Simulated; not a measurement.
# What PBE and PBE0 cost for Ta3Te6

Ta3Te6 has 9 atoms, and is taken here with a charge of +1 and with spin multiplicity 3, which need not be its ground state. A run at the PBE0-D4/def2-SVP level (252 basis functions) needed 95 s, on 4 threads of an Arm Neoverse V1.

Neighbour distances: Ta–Ta 2.50 to 3.11 Å, Ta–Te 2.54 to 2.86 Å, Te–Te 3.40 Å. Single points, run with an electronic-structure code. Settings: def2-SVP (252 functions); unrestricted; no search from other starts; core potential. Each one ran with 4 threads of an Arm Neoverse V1.

| Method | Energy (hartree) | Wall time | Notes |
| --- | --- | --- | --- |
| PBE-D4 | −1779.40222 | 24 s | started from an earlier run |
| r²SCAN-D4 | −1780.01461 | 72 s | started from an earlier run |
| PBE0-D4 | −1779.33204 | 95 s |  |

No ratio to PBE-D4 is drawn for r²SCAN-D4 or PBE0-D4, because of different settings or a start from an earlier run.

The PBE0-D4 run was launched with `dft run in.yaml --threads 4 --pin off --events-out ev --progress --plain --max-ram 6963MiB`.

Times are wall-clock times, each measured once on a host shared with other jobs, which makes it rough. The times of the program are those of a development build of December 2026. The results hold for the settings shown, and need not be converged.
